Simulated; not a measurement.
# MgBH2: results and run times by method

MgBH2 has 4 atoms, and is taken here with a charge of +1 and with spin multiplicity 1. A run at the CCSD(T)/def2-QZVPP level (180 basis functions) needed 8.0 s, on 1 thread of an Arm Neoverse V1. Every run below took under ten seconds.

Neighbour distances: Mg–B 2.20 Å, Mg–H 1.70 Å, B–H 1.19 Å. Single points, computed with an electronic-structure code. Settings: def2-QZVPP (180 functions). Each run used 1 thread of an Arm Neoverse V1.

| Method | Energy (hartree) | Correlation energy (hartree) | HOMO–LUMO gap (eV) | Wall time | Notes |
| --- | --- | --- | --- | --- | --- |
| BLYP | −225.73434 | – | – | 2.6 s |  |
| PBE | −225.55856 | – | 0.31 | 2.5 s |  |
| B97M-V | −225.70759 | – | – | 9.5 s |  |
| r²SCAN | −225.68276 | – | – | 4.0 s |  |
| HF | −225.11633 | – | – | 6.5 s | unrestricted |
| B3LYP | −225.76934 | – | – | 2.8 s |  |
| PBE0 | −225.58839 | – | 2.57 | 2.5 s |  |
| ωB97M-V | −225.71092 | – | 7.00 | 8.0 s |  |
| B2PLYP | −225.60151 | – | – | 5.5 s | 6 frozen orbitals |
| CCSD(T) | −225.25177 | −0.13543 | – | 8.0 s | 6 frozen orbitals |

With matching settings and hardware, ωB97M-V took about 3.2 times as long as PBE, B2PLYP about 2.2 times and CCSD(T) about 3.2 times.

The CCSD(T) run was launched with `dft run in.yaml --threads 1 --pin off --events-out ev --progress --plain --max-ram 2393MiB`.

Times are wall-clock times, each measured once on a shared host, where other jobs can slow it. The program was a development build of December 2026, and later builds may differ in speed. Unless noted, its times include a search for a lower state from other starts. Results belong to these settings; their convergence is not shown here.
